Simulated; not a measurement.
# CH6Cl2InP at 11 levels of theory: results, times and hardware

CH6Cl2InP (SMILES [CH3][In-]([PH3+])([Cl])[Cl]) has 11 atoms, and is taken here as neutral and with spin multiplicity 1. A run at the CCSD(T)/def2-TZVPP level (291 basis functions) finished in 5.0 min, on 8 threads of an Arm Neoverse V1.

Neighbour distances include: In–Cl 2.36 Å, In–P 2.75 Å, In–C 2.13 Å, P–H 1.41 Å. Single points, run with an electronic-structure code. Settings: core potential. Hardware for each run: 8 threads of an Arm Neoverse V1.

| Method | Basis | Energy (hartree) | Correlation energy (hartree) | HOMO–LUMO gap (eV) | Dipole (D) | Wall time | Notes |
| --- | --- | --- | --- | --- | --- | --- | --- |
| BLYP-D4 | def2-TZVPP (291 functions) | −1493.70044 | – | 4.81 | – | 2.1 s |  |
| revPBE-D4 | def2-TZVPP (291 functions) | −1493.59249 | – | 4.94 | – | 1.9 s |  |
| B97M-V | def2-TZVPP (291 functions) | −1493.44758 | – | 5.49 | – | 9.5 s |  |
| r²SCAN-D4 | def2-TZVPP (291 functions) | −1493.73131 | – | 5.47 | 5.31 | 4.7 s | also forces |
| CAM-B3LYP-D4 | def2-TZVPP (291 functions) | −1493.76609 | – | 9.33 | – | 3.9 s |  |
| HSE06-D4 | def2-TZVPP (291 functions) | −1493.26635 | – | 6.29 | – | 3.8 s |  |
| PBE0-D4 | def2-TZVPP (291 functions) | −1493.29354 | – | 7.06 | – | 3.5 s |  |
| PBE-QIDH | def2-TZVPP (291 functions) | −1492.82704 | – | – | – | 6.0 s | 20 frozen orbitals |
| MP2 | def2-QZVPP (529 functions) | −1491.78763 | −1.26630 | – | – | 18 s | 20 frozen orbitals |
| RPA@PBE | def2-TZVPP (291 functions) | −1492.06044 | −1.65230 | – | – | 5.5 s | 20 frozen orbitals |
| CCSD(T) | def2-TZVPP (291 functions) | −1491.59800 | −1.11567 | – | – | 5.0 min | 20 frozen orbitals |

At the same numerical settings on the same kind of machine, PBE-QIDH/def2-TZVPP took about 2.8 times as long as BLYP-D4/def2-TZVPP, RPA@PBE/def2-TZVPP about 2.6 times and CCSD(T)/def2-TZVPP about 140 times. No ratio to BLYP-D4/def2-TZVPP is drawn for r²SCAN-D4/def2-TZVPP or MP2/def2-QZVPP, since the runs differ in settings.

The CCSD(T)/def2-TZVPP run was launched with `dft run in.yaml --threads 8 --pin off --events-out ev --progress --plain --max-ram 18278MiB`.

Times are wall-clock times, each measured once on a shared host, where other jobs can slow it. The times of the program are those of a development build of December 2026. Unless noted, its times include a search for a lower state from other starts. The results hold for the settings shown, and need not be converged.
